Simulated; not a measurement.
# Timings for BGePH4F: r²SCAN, CCSD(T) and more

BGePH4F has 8 atoms, and is taken here as neutral and with spin multiplicity 2. A run at the CCSD(T)/def2-SVP level (98 basis functions) took 25 s, on 2 threads of an Intel Xeon Platinum 8259CL (Cascade Lake). Every run below took under a minute.

Neighbour distances include: Ge–P 2.28 Å, Ge–F 1.95 Å, B–P 2.04 Å, B–F 1.62 Å. Single points, computed with an electronic-structure code. Settings: unrestricted. Each run used 2 threads of an Intel Xeon Platinum 8259CL (Cascade Lake).

| Method | Basis | Energy (hartree) | Correlation energy (hartree) | Wall time | Notes |
| --- | --- | --- | --- | --- | --- |
| MP2 | def2-TZVPP (208 functions) | −2543.35699 | −0.75291 | 9.0 s | 16 frozen orbitals |
| CCSD(T) | def2-SVP (98 functions) | −2542.73281 | −0.66611 | 25 s | 16 frozen orbitals |

No cost ratio is given, since the runs differ in settings.

Another geometry was used too. Neighbour distances include: Ge–P 2.36 Å, Ge–F 2.21 Å, B–P 1.98 Å, B–F 1.52 Å. Single point, run with an electronic-structure code. Settings: def2-SVP (98 functions); unrestricted; no search from other starts. r²SCAN-D4 took 5.1 s on 2 threads of an Intel Xeon Platinum 8259CL (Cascade Lake). Result: energy −2544.87373 hartree.

The CCSD(T)/def2-SVP run was launched with `dft run input.yaml --threads 2 --pin off --max-ram 4350MiB --events-out events.jsonl --progress --plain --runs-dir runs`.

Each time is the wall time of a single run on a host shared with other jobs, which makes it rough. The times of the program are those of a development build of December 2026. Unless noted, its times include a search for a lower state from other starts. Results belong to these settings; their convergence is not shown here.
